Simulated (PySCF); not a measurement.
# What LDA and PBE0 cost for C7H11Cl

C7H11Cl (SMILES ClC1C2CCC1CC2) has 19 atoms, and is taken here as neutral and with spin multiplicity 1. An NMR calculation at the PBE0/pcSseg-1 level (198 basis functions) needed 33 s in PySCF, on 1 thread of an Arm Neoverse V1. Every run below took under a minute.

Neighbour distances: C–Cl 1.77 Å, C–C 1.53 to 1.55 Å, C–H 1.09 Å. NMR calculations with field gradients, computed with PySCF 2.14.0 (with in-house routines). Settings: pcSseg-1 (198 functions); density fitting.
- LDA: 36 s on 1 thread of an Arm Neoverse V2; mean C shielding 140.1 ppm, mean H shielding 29.33 ppm, HOMO–LUMO gap 6.59 eV
- PBE0: 33 s on 1 thread of an Arm Neoverse V1; mean C shielding 146.7 ppm, mean H shielding 29.89 ppm, HOMO–LUMO gap 8.95 eV

No cost ratio is given, since the runs differ in hardware and settings.

Times are wall-clock times, each measured once on a host shared with other jobs, which makes it rough. The results hold for the settings shown, and need not be converged.
